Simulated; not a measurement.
# What HF and r²SCAN cost for C5H6BF

C5H6BF (SMILES CC1=CC(F)=CB1) has 13 atoms, and is taken here as neutral and with spin multiplicity 1. A run at the r²SCAN-D4/def2-SVP level (128 basis functions) finished in 2.5 s, on 2 threads of an Intel Xeon Platinum 8259CL (Cascade Lake). Every run below took under ten seconds.

Neighbour distances include: C–F 1.34 Å, C–C 1.34 to 1.49 Å, B–C 1.55 to 1.60 Å, C–H 1.08 to 1.09 Å. Single points, run with an electronic-structure code. Hardware for each run: 2 threads of an Intel Xeon Platinum 8259CL (Cascade Lake).

| Method | Basis | Energy (hartree) | HOMO–LUMO gap (eV) | Wall time | Notes |
| --- | --- | --- | --- | --- | --- |
| r²SCAN-D4 | def2-SVP (128 functions) | −318.35916 | 1.96 | 2.5 s | no search from other starts |
| HF | STO-3G (41 functions) | −312.86951 | – | 0.38 s |  |

No ratio is drawn from the two times, since the runs differ in settings.

The r²SCAN-D4/def2-SVP run was launched with `dft run input.yaml --threads 2 --pin off --max-ram 5220MiB --events-out events.jsonl --progress --plain --runs-dir runs`.

Times are wall-clock times, each measured once on a host shared with other jobs, which makes it rough. The times of the program are those of a development build of December 2026. Unless noted, its times include a search for a lower state from other starts. The results hold for the settings shown, and need not be converged.
